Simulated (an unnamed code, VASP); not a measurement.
# Timings for Zn16Ge11Si5P32: HSE06

The system is a periodic cell of composition Zn16Ge11Si5P32. A run at the HSE06 level (64 atoms, 1×1×1 k mesh) needed 39 min in VASP, with 1 MPI rank on an AMD EPYC (Zen 5).

Starting cell: 64 atoms, space group P1, edges of 10.804, 10.804 and 10.627 Å, angles of 90°, 19.38 Å³ per atom. Relaxation of the atoms and part of the cell, run with the unnamed code. Further output: populations. Settings: plane waves to 420 eV with PAW; a 1×1×1 shifted k mesh; no spin polarisation; symmetry off; PBEsol. Result: relaxed volume 19.38 Å³/atom, gap 1.63 eV.

Another cell: 64 atoms, space group P1, edges of 10.805, 10.804 and 10.624 Å, angles of 90°, 19.38 Å³ per atom. Single point with forces and stress, computed with VASP 6.6.1. Settings: plane waves to 410 eV with PAW (Ge_d, P, Si, Zn); a 1×1×1 k mesh; no spin polarisation. HSE06 (PRECFOCK = Fast) took 39 min with 1 MPI rank on an AMD EPYC (Zen 5). Result: gap 1.97 eV, pressure 1.9 GPa, largest force 0.567 eV/Å.

The forces show that the atoms are well away from equilibrium. The time of HSE06 includes a first step with PBE, which took 4.7 min.

Each step of the HSE06 run was launched with `mpirun -np 1 vasp_gam > vasp.out`.

Each time is the wall time of a single run on a host shared with other jobs, which makes it rough. Gaps are read on the k mesh, which can miss the band edges. The results hold for the settings shown, and need not be converged.
